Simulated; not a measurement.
What r²SCAN and PBE0 cost for C2H11NO2Si2

C2H11NO2Si2 (SMILES CCO[SiH](N)O[SiH3]) has 18 atoms, and is taken here as neutral and with spin multiplicity 3, which need not be its ground state. A run at the PBE0/def2-SVPD level (242 basis functions) took 20 s, on 4 threads of an Arm Neoverse V1.

Neighbour distances include: Si–O 1.65 to 1.67 Å, Si–N 1.71 Å, C–O 1.41 Å, C–C 1.51 Å. Single point, run with an electronic-structure code. Settings: def2-SVPD (242 functions); unrestricted. PBE0 took 20 s on 4 threads of an Arm Neoverse V1. Result: energy −865.98712 hartree.

Another geometry was used too. Neighbour distances include: Si–O 1.61 to 1.63 Å, Si–N 1.71 Å, C–O 1.40 Å, C–C 1.52 Å. Single point, run with an electronic-structure code. Settings: def2-SVP (161 functions); unrestricted; no search from other starts. r²SCAN-D4 took 6.0 s on 4 threads of an Arm Neoverse V1. Result: energy −866.30191 hartree.

The PBE0/def2-SVPD run was launched with:
    dft run input.yaml --threads 4 --pin off --max-ram 7830MiB --events-out events.jsonl --progress --plain --runs-dir runs

Each time is the wall time of a single run on a shared host, where other jobs can slow it. The times of the program are those of a development build of December 2026. Unless noted, its times include a search for a lower state from other starts. The results hold for the settings shown, and need not be converged.
